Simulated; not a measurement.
# ZnH2SO at 6 levels of theory: results, times and hardware

ZnH2SO has 5 atoms, and is taken here as neutral and with spin multiplicity 1. A run at the CCSD(T)/def2-TZVPP level (165 basis functions) took 47 s, on 2 threads of an Arm Neoverse V1. Every run below took under a minute.

Neighbour distances: S–O 1.67 Å, S–H 1.35 Å, O–H 0.96 Å. No bond of normal length joins H2SO and Zn, which come within 2.94 Å. Single points, computed with an electronic-structure code. Settings: def2-TZVPP (165 functions). Hardware for each run: 2 threads of an Arm Neoverse V1.

| Method | Energy (hartree) | Correlation energy (hartree) | HOMO–LUMO gap (eV) | Wall time | Notes |
| --- | --- | --- | --- | --- | --- |
| PBE-D4 | −2253.52495 | – | – | 2.0 s |  |
| r²SCAN-D4 | −2253.94797 | – | – | 4.1 s |  |
| B3LYP-D4 | −2254.11492 | – | – | 3.2 s |  |
| PBE0-D4 | −2253.56536 | – | 5.20 | 4.0 s |  |
| ωB97M-V | −2253.88721 | – | – | 9.5 s |  |
| CCSD(T) | −2252.30459 | −0.93418 | – | 47 s | 15 frozen orbitals |

On like hardware and at like settings, r²SCAN-D4 took about 2.0 times as long as PBE-D4, ωB97M-V about 4.8 times and CCSD(T) about 24 times.

The CCSD(T) run was launched with `dft run in.yaml --threads 2 --pin off --events-out ev --progress --plain --max-ram 4352MiB`.

Times are wall-clock times, each measured once on a shared host, where other jobs can slow it. The times of the program are those of a development build of December 2026. Unless noted, its times include a search for a lower state from other starts. Results belong to these settings; their convergence is not shown here.
